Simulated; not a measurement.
# What HF and r²SCAN cost for CH8Al2Si

CH8Al2Si has 12 atoms, and is taken here as neutral and with spin multiplicity 1. A run at the r²SCAN-D4/def2-SVP level (108 basis functions) needed 1.3 s, on 2 threads of an Intel Xeon 6975P-C (Granite Rapids).

Neighbour distances include: Al–Si 2.42 to 2.57 Å, Al–Al 2.60 Å, Al–C 2.00 Å, Si–H 1.52 Å. Single points, computed with an electronic-structure code. Each one ran with 2 threads of an Intel Xeon 6975P-C (Granite Rapids).

| Method | Basis | Energy (hartree) | HOMO–LUMO gap (eV) | Wall time | Notes |
| --- | --- | --- | --- | --- | --- |
| r²SCAN-D4 | def2-SVP (108 functions) | −816.78271 | 2.36 | 1.3 s | no search from other starts |
| HF | STO-3G (40 functions) | −805.49035 | – | 0.16 s |  |

No cost ratio is given, since the runs differ in settings.

The r²SCAN-D4/def2-SVP run was launched with `dft run input.yaml --threads 2 --pin off --max-ram 4350MiB --events-out events.jsonl --progress --plain --runs-dir runs`.

Times are wall-clock times, each measured once on a shared host, where other jobs can slow it. The times of the program are those of a development build of December 2026. Unless noted, its times include a search for a lower state from other starts. Results belong to these settings; their convergence is not shown here.
